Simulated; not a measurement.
The cost of calculations on C2H8SeSi

C2H8SeSi (SMILES C[SiH](C)[SeH]) has 12 atoms, and is taken here as neutral and with spin multiplicity 3, which need not be its ground state. A run at the ωB97/cc-pVTZ-DK level (249 basis functions) finished in 39 s, on 4 threads of an Arm Neoverse V2. Every run below took under a minute.

Neighbour distances include: Si–Se 2.29 Å, Si–C 1.87 Å, Se–H 1.47 Å, Si–H 1.49 Å. Single point, computed with an electronic-structure code. Settings: cc-pVTZ-DK (249 functions); unrestricted. ωB97 took 39 s on 4 threads of an Arm Neoverse V2. Result: energy −2801.12734 hartree.

Another geometry was used too. Neighbour distances include: Si–Se 2.32 Å, Si–C 1.90 Å, Se–H 1.43 Å, Si–H 1.47 Å. Single point, computed with an electronic-structure code. Settings: def2-SVP (118 functions); unrestricted; no search from other starts. r²SCAN-D4 took 5.7 s on 2 threads of an Intel Xeon at 2.7 GHz. Result: energy −2771.39902 hartree.

The ωB97/cc-pVTZ-DK run was launched with:
    dft run in.yaml --threads 4 --pin off --events-out ev --progress --plain --max-ram 10444MiB

Times are wall-clock times, each measured once on a host shared with other jobs, which makes it rough. The program was a development build of December 2026, and later builds may differ in speed. Unless noted, its times include a search for a lower state from other starts. Results belong to these settings; their convergence is not shown here.
